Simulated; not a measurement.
# Timings for GeH4BrCl: PBE, CCSD(T) and more

GeH4BrCl has 7 atoms, and is taken here as neutral and with spin multiplicity 1. A run at the CCSD(T)/def2-TZVPP level (194 basis functions) finished in 94 s, on 4 threads of an Arm Neoverse V1. Every run below took under five minutes.

Neighbour distances include: Ge–Br 2.74 Å, Ge–Cl 2.56 Å, Br–H 1.76 Å, Ge–H 1.52 to 1.54 Å. The geometry comes from a search for a transition state. Single points, computed with an electronic-structure code. Hardware for each run: 4 threads of an Arm Neoverse V1.

| Method | Basis | Energy (hartree) | Correlation energy (hartree) | HOMO–LUMO gap (eV) | Wall time | Notes |
| --- | --- | --- | --- | --- | --- | --- |
| BLYP-D4 | def2-TZVPP (194 functions) | −5113.84530 | – | – | 1.6 s |  |
| PBE-D4 | def2-TZVPP (194 functions) | −5112.87585 | – | – | 1.6 s |  |
| B97M-V | def2-TZVPP (194 functions) | −5112.79259 | – | – | 7.5 s |  |
| r²SCAN-D4 | def2-TZVPP (194 functions) | −5113.71087 | – | – | 3.8 s |  |
| HF | STO-3G (49 functions) | −5053.27323 | – | – | 0.20 s |  |
| B3LYP-D4 | def2-TZVPP (194 functions) | −5113.86674 | – | – | 2.9 s |  |
| PBE0-D4 | def2-TZVPP (194 functions) | −5113.05366 | – | 5.43 | 3.1 s |  |
| ωB97M-V | def2-TZVPP (194 functions) | −5113.45923 | – | – | 8.0 s |  |
| PBE-QIDH | def2-TZVPP (194 functions) | −5112.32604 | – | – | 5.5 s | 23 frozen orbitals |
| MP2 | def2-QZVPP (368 functions) | −5111.06427 | −1.37214 | – | 23 s | 23 frozen orbitals |
| RPA@PBE | def2-TZVPP (194 functions) | −5110.74709 | −1.22406 | – | 3.6 s | 23 frozen orbitals |
| CCSD(T) | def2-TZVPP (194 functions) | −5110.41723 | −0.83020 | – | 94 s | 23 frozen orbitals |

With matching settings and hardware, PBE-QIDH/def2-TZVPP took about 3.3 times as long as PBE-D4/def2-TZVPP, RPA@PBE/def2-TZVPP about 2.2 times and CCSD(T)/def2-TZVPP about 57 times. No ratio to PBE-D4/def2-TZVPP is drawn for MP2/def2-QZVPP, since the runs differ in settings.

The CCSD(T)/def2-TZVPP run was launched with `dft run in.yaml --threads 4 --pin off --events-out ev --progress --plain --max-ram 9574MiB`.

Times are wall-clock times, each measured once on a shared host, where other jobs can slow it. The times of the program are those of a development build of December 2026. Unless noted, its times include a search for a lower state from other starts. The results hold for the settings shown, and need not be converged.
